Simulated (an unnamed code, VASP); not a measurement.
# PdSb2N4: results and run times by method

The system is a crystal of composition PdSb2N4. A relaxation of cell and atoms at the r²SCAN+rVV10 level (7 atoms, 6×6×6 k mesh) took 63 s in the unnamed code, on 4 threads of an Arm Neoverse V1.

Starting cell: 7 atoms, space group I-4, edges of 5.448 Å, angles of 122.5°, 122.5° and 85.8°, 15.68 Å³ per atom. Relaxation of cell and atoms, run with the unnamed code. Settings: plane waves to 500 eV with PAW; a 6×6×6 k mesh; no spin polarisation. r²SCAN+rVV10 took 63 s on 4 threads of an Arm Neoverse V1. Result: relaxed volume 15.57 Å³/atom, no gap.

The cell is the same as at the start above. Single point with forces, stress and fields on a grid, computed with VASP 6.6.1. Settings: plane waves to 600 eV with PAW (N, Pd, Sb); a 6×6×6 k mesh; no spin polarisation; PBEsol. Result: no gap, pressure 0.7 GPa, largest force 0.144 eV/Å.

The r²SCAN+rVV10 run was launched with `dft run input.yaml --threads 4 --pin off --max-ram 4608MiB --backend cpu --events-out ev --progress --plain --runs-dir out`.

Each time is the wall time of a single run on a shared host, where other jobs can slow it. The unnamed code was a development build of December 2026, and later builds may differ in speed. The results hold for the settings shown, and need not be converged.
